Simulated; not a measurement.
# What PBE and RPA@PBE cost for PdCu2

PdCu2 has 3 atoms, and is taken here as neutral and with spin multiplicity 5, which need not be its ground state. A run at the RPA@PBE/def2-TZVP level (130 basis functions) needed 4.8 s, on 4 threads of an Intel Xeon at 2.6 GHz, building on an earlier run.

Neighbour distances: Pd–Cu 2.47 Å, Cu–Cu 2.40 Å. Single points, computed with an electronic-structure code. Settings: def2-TZVP (130 functions); unrestricted; no search from other starts; core potential; started from an earlier run. Hardware for each run: 4 threads of an Intel Xeon at 2.6 GHz.

| Method | Energy (hartree) | Correlation energy (hartree) | Wall time | Notes |
| --- | --- | --- | --- | --- |
| BLYP-D4 | −3409.05758 | – | 3.6 s |  |
| PBE-D4 | −3408.41582 | – | 3.2 s |  |
| r²SCAN-D4 | −3408.89100 | – | 7.0 s |  |
| CAM-B3LYP-D4 | −3409.00090 | – | 11 s |  |
| HSE06-D4 | −3408.34436 | – | 6.5 s |  |
| PBE0-D4 | −3408.35011 | – | 7.5 s |  |
| RPA@PBE | −3406.40114 | −1.75516 | 4.8 s | 18 frozen orbitals |

No ratio to PBE-D4 is drawn for the higher levels, because of a start from an earlier run.

The RPA@PBE run was launched with `dft run in.yaml --threads 4 --pin off --events-out ev --progress --plain --max-ram 3916MiB`.

Times are wall-clock times, each measured once on a shared host, where other jobs can slow it. The times of the program are those of a development build of December 2026. The results hold for the settings shown, and need not be converged.
